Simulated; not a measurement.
# C4H5NO2S at 3 levels of theory: results, times and hardware

C4H5NO2S (SMILES CNc1csc(=O)o1) has 13 atoms, and is taken here as neutral and with spin multiplicity 1. A run at the CCSD(T)/def2-SVP level (141 basis functions) finished in 23 s, on 4 threads of an Arm Neoverse V2.

Neighbour distances include: C–S 1.77 to 1.79 Å, C–O 1.19 to 1.38 Å, C–N 1.37 to 1.44 Å, C–C 1.35 Å. Single points, computed with an electronic-structure code. Each one ran with 4 threads of an Arm Neoverse V2.
- MP2 (def2-TZVPP, 329 functions; 12 frozen orbitals): 6.6 s; energy −757.70119 hartree, correlation energy −1.47380 hartree
- CCSD(T) (def2-SVP, 141 functions; 12 frozen orbitals): 23 s; energy −756.93645 hartree, correlation energy −1.26938 hartree

No ratio is drawn from the two times, since the runs differ in settings.

Another geometry was used too. Neighbour distances include: C–S 1.75 to 1.77 Å, C–O 1.19 to 1.37 Å, C–N 1.37 to 1.44 Å, C–C 1.34 Å. Single point, computed with an electronic-structure code. Settings: def2-SVP (141 functions); no search from other starts. r²SCAN-D4 took 1.6 s on 4 threads of an Arm Neoverse V2. Result: energy −758.21216 hartree.

The CCSD(T)/def2-SVP run was launched with `dft run input.yaml --threads 4 --pin off --max-ram 7830MiB --events-out events.jsonl --progress --plain --runs-dir runs`.

Times are wall-clock times, each measured once on a shared host, where other jobs can slow it. The program was a development build of December 2026, and later builds may differ in speed. Unless noted, its times include a search for a lower state from other starts. The results hold for the settings shown, and need not be converged.
